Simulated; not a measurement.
C3H2OSi at 6 levels of theory: results, times and hardware

C3H2OSi has 7 atoms, and is taken here as neutral and with spin multiplicity 1. A run at the CCSD(T)/def2-TZVPP level (194 basis functions) needed 64 s, on 2 threads of an Arm Neoverse V2. Every run below took under five minutes.

Neighbour distances: Si–O 2.14 Å, Si–C 1.94 to 2.06 Å, C–C 1.33 Å, O–H 0.97 Å. Single points, computed with an electronic-structure code. Settings: def2-TZVPP (194 functions). Each run used 2 threads of an Arm Neoverse V2.

Method     Energy (hartree)  Correlation energy (hartree)  HOMO–LUMO gap (eV)  Wall time  Notes
PBE-D4     −479.71913        –                             –                   2.2 s
r²SCAN-D4  −479.94890        –                             –                   4.2 s
B3LYP-D4   −480.11176        –                             –                   2.6 s
PBE0-D4    −479.74014        –                             3.13                2.7 s
ωB97M-V    −480.01379        –                             –                   9.5 s
CCSD(T)    −479.25552        −0.84573                      –                   64 s       9 frozen orbitals

With matching settings and hardware, r²SCAN-D4 took about 1.9 times as long as PBE-D4, ωB97M-V about 4.4 times and CCSD(T) about 29 times.

The CCSD(T) run was launched with:
    dft run in.yaml --threads 2 --pin off --events-out ev --progress --plain --max-ram 4352MiB

Times are wall-clock times, each measured once on a shared host, where other jobs can slow it. The times of the program are those of a development build of December 2026. Unless noted, its times include a search for a lower state from other starts. Results belong to these settings; their convergence is not shown here.
